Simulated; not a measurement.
# Timings for Gd2Ti2O7: PBE and r²SCAN

The system is a periodic cell of composition Gd2Ti2O7. A run at the r²SCAN level (22 atoms, 4×4×4 k mesh) needed 26 s, on 8 threads of an Arm Neoverse V2. Every run below took under five minutes.

Cell: 22 atoms, space group Fd-3m, edges of 7.203 Å, angles of 60°, 12.01 Å³ per atom. Single points with forces, stress and populations, run with an electronic-structure code. Settings: a 4×4×4 k mesh; spin-polarised.

| Method | Basis | Gap (eV) | Pressure (GPa) | Largest force (eV/Å) | Net moment (μB) | Wall time | Hardware | Notes |
| --- | --- | --- | --- | --- | --- | --- | --- | --- |
| PBE | PAW, 420 eV | 2.75 | 3.1 | 0.021 | 0.00 | 1.7 min | 1 thread, Intel Xeon 6975P-C (Granite Rapids) |  |
| r²SCAN | PAW (an earlier set), 500 eV | 3.17 | −0.6 | 0.051 | 28.00 | 26 s | 8 threads, Arm Neoverse V2 | also field gradients |

No cost ratio is given, since the runs differ in hardware and settings.

The r²SCAN run was launched with `dft run input.yaml --threads 8 --pin off --max-ram 20480MiB --backend cpu --events-out ev --progress --plain --runs-dir out`.

Each time is the wall time of a single run on a host shared with other jobs, which makes it rough. The program was a development build of December 2026, and later builds may differ in speed. With spin, its times can include a search for a lower state. Gaps are read on the k mesh, which can miss the band edges. Some runs may not have reached the lowest state. The results hold for the settings shown, and need not be converged.
